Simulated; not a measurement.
# C14H26MoN3O2P at 5 levels of theory: results, times and hardware

C14H26MoN3O2P has 47 atoms, and is taken here as neutral and with spin multiplicity 1. A run at the MP2/def2-SVP level (445 basis functions) needed 3.6 s, on one NVIDIA H100 GPU and 4 threads of an AMD EPYC 7R13 (Zen 3), building on an earlier run.

Neighbour distances include: Mo–P 2.44 Å, Mo–C 1.94 to 2.40 Å, P–N 1.71 to 1.73 Å, C–O 1.17 Å. Single points, run with an electronic-structure code. Settings: no search from other starts; core potential; started from an earlier run. Hardware for each run: one NVIDIA H100 GPU and 4 threads of an AMD EPYC 7R13 (Zen 3).
- PBE-D4 (def2-TZVP, 822 functions; density fitting; also forces): 5.5 s; energy −1272.70366 hartree, HOMO–LUMO gap 3.21 eV, dipole 4.53 D
- r²SCAN-D4 (def2-TZVP, 822 functions; density fitting): 5.5 s; energy −1273.39666 hartree, HOMO–LUMO gap 3.50 eV
- BHLYP-D4 (def2-TZVP, 822 functions; density fitting): 3.8 s; energy −1273.22640 hartree, HOMO–LUMO gap 7.01 eV
- PBE0-D4 (def2-TZVP, 822 functions; density fitting): 5.0 s; energy −1272.74234 hartree, HOMO–LUMO gap 5.08 eV
- MP2 (def2-SVP, 445 functions; 24 frozen orbitals): 3.6 s; energy −1269.27768 hartree, correlation energy −3.44583 hartree

No ratio to PBE-D4/def2-TZVP is drawn for the higher levels, since the runs differ in settings.

The MP2/def2-SVP run was launched with `dft run in.yaml --threads 4 --pin off --events-out ev --progress --plain --max-ram 41984MiB --backend cuda --devices 0, --max-vram 37GiB`.

Each time is the wall time of a single run on a shared host, where other jobs can slow it. Other jobs may have used the GPU too. The program was a development build of December 2026, and later builds may differ in speed. Results belong to these settings; their convergence is not shown here.
